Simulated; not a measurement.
# What PBE and CCSD(T) cost for Si2H4O4Cl4

Si2H4O4Cl4 has 14 atoms, and is taken here as neutral and with spin multiplicity 1. A run at the CCSD(T)/def2-TZVPP level finished in 24 s, on one NVIDIA H100 GPU and 4 threads of an AMD EPYC 7R13 (Zen 3).

Neighbour distances: Si–Cl 2.04 to 2.52 Å, Si–O 1.62 to 1.73 Å, Cl–H 1.58 Å, O–H 0.96 to 1.17 Å. The geometry comes from a search for a transition state. Single points, run with an electronic-structure code. Settings: def2-TZVPP. Hardware for each run: one NVIDIA H100 GPU and 4 threads of an AMD EPYC 7R13 (Zen 3).

| Method | Energy (hartree) | Dipole (D) | Wall time | Notes |
| --- | --- | --- | --- | --- |
| LDA | −2713.34501 | 3.24 | 3.0 s | also forces |
| PBE-D4 | −2722.36963 | 3.25 | 2.9 s | also forces |
| B97M-V | −2722.99870 | 3.39 | 4.7 s | also forces |
| r²SCAN-D4 | −2723.41453 | 3.38 | 4.7 s | also forces |
| B3LYP-D4 | −2723.83285 | 3.36 | 3.8 s | also forces |
| PBE0-D4 | −2722.56583 | 3.38 | 3.9 s | also forces |
| ωB97M-V | −2723.52000 | 3.42 | 3.8 s | also forces |
| PBE-QIDH | −2722.01698 | – | 3.4 s |  |
| MP2 | −2720.22356 | – | 4.1 s |  |
| CCSD(T) | −2720.36933 | – | 24 s |  |

No ratio to PBE-D4 is drawn for the higher levels, because of different settings or a GPU on a shared host.

Times are wall-clock times, each measured once on a shared host, where other jobs can slow it. Other jobs may have used the GPU too. The times of the program are those of a development build of December 2026. Unless noted, its times include a search for a lower state from other starts. Results belong to these settings; their convergence is not shown here.
